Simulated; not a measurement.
The cost of calculations on C2H3AuClN

C2H3AuClN has 8 atoms, and is taken here with a charge of −1 and with spin multiplicity 2. A run at the PBE0-D4/def2-TZVPD level (227 basis functions) finished in 24 s, on 4 threads of an Arm Neoverse V2, building on an earlier run.

Neighbour distances include: Au–Cl 2.25 Å, Au–N 1.98 Å, C–N 1.15 Å, C–C 1.45 Å. Single points, computed with an electronic-structure code. Settings: def2-TZVPD (227 functions); unrestricted; no search from other starts; core potential; started from an earlier run. Each run used 4 threads of an Arm Neoverse V2.

Method     Energy (hartree)  Wall time
PBE-D4     −728.52153        22 s
r²SCAN-D4  −728.77476        45 s
PBE0-D4    −728.50991        24 s

No ratio to PBE-D4 is drawn for r²SCAN-D4 or PBE0-D4, because of a start from an earlier run. The highest filled level lies above zero in at least one run, where the extra charge is then held only by the finite basis.

The PBE0-D4 run was launched with:
    dft run in.yaml --threads 4 --pin off --events-out ev --progress --plain --max-ram 3916MiB

Times are wall-clock times, each measured once on a shared host, where other jobs can slow it. The times of the program are those of a development build of December 2026. The results hold for the settings shown, and need not be converged.
